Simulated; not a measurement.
KBi2: results and run times by method

KBi2 has 3 atoms, and is taken here with a charge of −1 and with spin multiplicity 1. A run at the PBE0-D4/def2-TZVPD level (148 basis functions) finished in 4.3 s, on 4 threads of an Intel Xeon at 2.7 GHz, building on an earlier run. Every run below took under ten seconds.

Neighbour distances: Bi–Bi 2.75 Å, K–Bi 3.48 to 3.50 Å. Single points, computed with an electronic-structure code. Settings: def2-TZVPD (148 functions); no search from other starts; core potential; started from an earlier run. Each run used 4 threads of an Intel Xeon at 2.7 GHz.

Method     Energy (hartree)  HOMO–LUMO gap (eV)  Wall time
PBE-D4     −1029.13689       –                   2.0 s
r²SCAN-D4  −1029.45258       0.05                6.0 s
PBE0-D4    −1029.12492       0.66                4.3 s

No ratio to PBE-D4 is drawn for r²SCAN-D4 or PBE0-D4, because of a start from an earlier run. The highest filled level lies above zero in at least one run, where the extra charge is then held only by the finite basis.

The PBE0-D4 run was launched with:
    dft run in.yaml --threads 4 --pin off --events-out ev --progress --plain --max-ram 3916MiB

Times are wall-clock times, each measured once on a host shared with other jobs, which makes it rough. The program was a development build of December 2026, and later builds may differ in speed. Results belong to these settings; their convergence is not shown here.
